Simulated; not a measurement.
# Au9: results and run times by method

Au9 has 9 atoms, and is taken here with a charge of +1 and with spin multiplicity 3, which need not be its ground state. A run at the PBE0-D4/def2-TZVP level (360 basis functions) finished in 3.0 min, on 4 threads of an Arm Neoverse N1. Every run below took under five minutes.

Neighbour distances: Au–Au 2.65 to 2.90 Å. Single points, computed with an electronic-structure code. Settings: def2-TZVP (360 functions); unrestricted; no search from other starts; core potential. Each run used 4 threads of an Arm Neoverse N1.
- PBE-D4 (started from an earlier run): 3.2 min; energy −1222.06273 hartree
- r²SCAN-D4 (started from an earlier run): 3.5 min; energy −1222.19617 hartree
- PBE0-D4: 3.0 min; energy −1221.60733 hartree

No ratio to PBE-D4 is drawn for r²SCAN-D4 or PBE0-D4, because of different settings or a start from an earlier run.

The PBE0-D4 run was launched with `dft run in.yaml --threads 4 --pin off --events-out ev --progress --plain --max-ram 8704MiB`.

Times are wall-clock times, each measured once on a host shared with other jobs, which makes it rough. The program was a development build of December 2026, and later builds may differ in speed. Results belong to these settings; their convergence is not shown here.
